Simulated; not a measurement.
# How long does r²SCAN take for C3H7NSeSi2?

C3H7NSeSi2 (SMILES N#CC=C[SiH2][Se][SiH3]) has 14 atoms, and is taken here as neutral and with spin multiplicity 1. A run at the r²SCAN-D4/def2-SVP level (159 basis functions) took 2.5 s, on 4 threads of an Arm Neoverse V1. Every run below took under ten seconds.

Neighbour distances include: Si–Se 2.29 to 2.30 Å, Si–C 1.89 Å, C–N 1.15 Å, C–C 1.34 to 1.41 Å. Single points, computed with an electronic-structure code. Hardware for each run: 4 threads of an Arm Neoverse V1.

| Method | Basis | Energy (hartree) | Wall time | Notes |
| --- | --- | --- | --- | --- |
| r²SCAN-D4 | def2-SVP (159 functions) | −3153.06094 | 2.5 s | no search from other starts |
| HF | STO-3G (63 functions) | −3114.81365 | 0.34 s |  |

No cost ratio is given, since the runs differ in settings.

The r²SCAN-D4/def2-SVP run was launched with `dft run input.yaml --threads 4 --pin off --max-ram 7830MiB --events-out events.jsonl --progress --plain --runs-dir runs`.

Each time is the wall time of a single run on a host shared with other jobs, which makes it rough. The program was a development build of December 2026, and later builds may differ in speed. Unless noted, its times include a search for a lower state from other starts. Results belong to these settings; their convergence is not shown here.
